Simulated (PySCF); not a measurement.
# BPN2H6: results and run times by method

BPN2H6 (SMILES NB(N)P) has 10 atoms, and is taken here as neutral and with spin multiplicity 1. An NMR calculation at the PBE0/3-21G level (52 basis functions) needed 2.4 s in PySCF, on 1 thread of an Arm Neoverse V2.

Neighbour distances: B–P 1.93 Å, B–N 1.40 Å, P–H 1.39 Å, N–H 1.00 to 1.01 Å. NMR calculations, run with PySCF 2.14.0 (with in-house routines). Settings: density fitting. Hardware for each run: 1 thread of an Arm Neoverse V2.
- LDA (def2-TZVPP, 219 functions; continuum solvent, chloroform): 15 s; mean H shielding 28.81 ppm, HOMO–LUMO gap 5.61 eV
- PBE0 (3-21G, 52 functions; continuum solvent, benzene): 2.4 s; mean H shielding 31.41 ppm, HOMO–LUMO gap 8.50 eV

No cost ratio is given, since the runs differ in settings.

Each time is the wall time of a single run on a host shared with other jobs, which makes it rough. Results belong to these settings; their convergence is not shown here.
